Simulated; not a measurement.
# How long does r²SCAN take for C2H4BFN?

C2H4BFN (SMILES C=C1N[BH-]1F) has 9 atoms, and is taken here with a charge of −1 and with spin multiplicity 1. A run at the r²SCAN-D4/def2-SVPD level (135 basis functions) took 5.7 s, on 2 threads of an AMD EPYC (Zen 3). Every run below took under ten seconds.

Neighbour distances include: B–F 1.44 Å, C–N 1.38 Å, C–C 1.33 Å, B–N 1.51 Å. Single points, computed with an electronic-structure code. Hardware for each run: 2 threads of an AMD EPYC (Zen 3).
- r²SCAN-D4 (def2-SVPD, 135 functions; no search from other starts): 5.7 s; energy −257.79891 hartree
- HF (STO-3G, 29 functions): 0.58 s; energy −253.15043 hartree

No ratio is drawn from the two times, since the runs differ in settings.

The r²SCAN-D4/def2-SVPD run was launched with `dft run input.yaml --threads 2 --pin off --max-ram 4350MiB --events-out events.jsonl --progress --plain --runs-dir runs`.

Each time is the wall time of a single run on a host shared with other jobs, which makes it rough. The program was a development build of December 2026, and later builds may differ in speed. Unless noted, its times include a search for a lower state from other starts. The results hold for the settings shown, and need not be converged.
